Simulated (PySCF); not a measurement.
What mPW1PW91 and PBE0 cost for C7H7BO3

C7H7BO3 (SMILES O=Cc1ccccc1B(O)O) has 18 atoms, and is taken here as neutral and with spin multiplicity 1. A run at the PBE0/def2-SVP level (189 basis functions) finished in 15 s in PySCF, on 1 thread of an Arm Neoverse V1. Every run below took under a minute.

Neighbour distances include: C–O 1.21 Å, B–O 1.36 Å, C–C 1.38 to 1.46 Å, B–C 1.59 Å. NMR calculation, run with PySCF 2.14.0 (with in-house routines). Settings: 6-31G* (168 functions); density fitting. mPW1PW91 took 26 s on 1 thread of an Arm Neoverse V1. Result: mean C shielding 59.4 ppm, mean H shielding 25.79 ppm, HOMO–LUMO gap 5.72 eV.

The geometry is the same as above. Single point, run with PySCF 2.14.0 (with in-house routines). Settings: def2-SVP (189 functions); density fitting. PBE0 took 15 s on 1 thread of an Arm Neoverse V1. Result: energy −520.61936 hartree, HOMO–LUMO gap 5.70 eV, dipole 0.58 D.

Times are wall-clock times, each measured once on a host shared with other jobs, which makes it rough. Results belong to these settings; their convergence is not shown here.
